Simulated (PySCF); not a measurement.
NHOCl: results and run times by method

NHOCl (SMILES O=[NH+]Cl) has 4 atoms, and is taken here with a charge of +1 and with spin multiplicity 1. A run at the CCSD(T)/ma-def2-TZVP level (117 basis functions) took 54 s in PySCF, on 1 thread of an Arm Neoverse V2.

Neighbour distances: N–Cl 1.68 Å, N–O 1.16 Å, N–H 1.06 Å. Single points, computed with PySCF 2.14.0 (with in-house routines). Each one ran with 1 thread of an Arm Neoverse V2.

Method        Basis                         Energy (hartree)  Correlation energy (hartree)  HOMO–LUMO gap (eV)  Wall time  Notes
HF            ma-def2-TZVP (117 functions)  −589.01165        –                             13.90               0.42 s     density fitting
ωB97X-D3(BJ)  def2-TZVP (105 functions)     −590.41962        –                             10.76               1.3 s      density fitting
MP2           ma-def2-TZVP (117 functions)  −589.62707        −0.61531                      –                   2.3 s      7 frozen orbitals
CCSD(T)       ma-def2-TZVP (117 functions)  −589.67745        −0.66569                      –                   54 s       7 frozen orbitals

No ratio to HF/ma-def2-TZVP is drawn for ωB97X-D3(BJ)/def2-TZVP, MP2/ma-def2-TZVP or CCSD(T)/ma-def2-TZVP, since the runs differ in settings. MP2/ma-def2-TZVP gives 92 % of the correlation energy of CCSD(T)/ma-def2-TZVP.

Each time is the wall time of a single run on a host shared with other jobs, which makes it rough. Results belong to these settings; their convergence is not shown here.
